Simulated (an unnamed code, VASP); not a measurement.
# W18HS36 at 3 levels of theory: results, times and hardware

The system is a supercell of composition W18HS36 with a charge of +1 per cell. A run at the PBE0 level (55 atoms, 1×1×1 k mesh) took 8.0 min in VASP, on one NVIDIA H100 GPU and 4 MPI ranks on an AMD EPYC 7R13 (Zen 3).

Cell: 55 atoms, edges of 9.381, 9.381 and 12.165 Å, angles of 90°, 90° and 120°, 16.86 Å³ per atom. Single points with forces and stress, run with VASP 6.6.1. Settings: plane waves to 400 eV with PAW (H, S, W_sv); a 1×1×1 k mesh; no spin polarisation.

| Method | Largest force (eV/Å) | Wall time | Hardware | Notes |
| --- | --- | --- | --- | --- |
| PBE | 0.041 | 5.0 min | 1 MPI rank, AMD EPYC (Zen 5) | also fields on a grid |
| PBE0 | 0.534 | 8.0 min | 1 × NVIDIA H100 + 4 MPI ranks, AMD EPYC 7R13 (Zen 3) | PRECFOCK = Fast |

No ratio is drawn from the two times, since the runs differ in hardware and settings. The time of PBE0 includes a first step with PBE, which took 2.1 min. A busy host probably lengthened the run of PBE0.

Cell: 55 atoms, edges of 9.381, 9.381 and 12.165 Å, angles of 90°, 90° and 120°, 16.86 Å³ per atom. Its atoms' positions may differ from those above. Single points with forces, computed with the unnamed code. Settings: a 1×1×1 shifted k mesh; no spin polarisation. Each one ran with one NVIDIA H100 GPU and 2 threads of an AMD EPYC 7R13 (Zen 3).

| Method | Basis | Gap (eV) | Largest force (eV/Å) |
| --- | --- | --- | --- |
| PBE | PAW (an earlier set), 550 eV | 1.65 | 0.014 |
| r²SCAN | PAW (an earlier set), 500 eV | 1.80 | 0.326 |

Each step of the PBE0 run was launched with `mpirun -np 4 vasp_gam > vasp.out`.

Times are wall-clock times, each measured once on a shared host, where other jobs can slow it. Other jobs may have used the GPU too. Gaps lie between the cell's highest filled and lowest empty level on the k mesh. The 1×1×1 mesh is coarse, and a denser one would cost more. The results hold for the settings shown, and need not be converged.
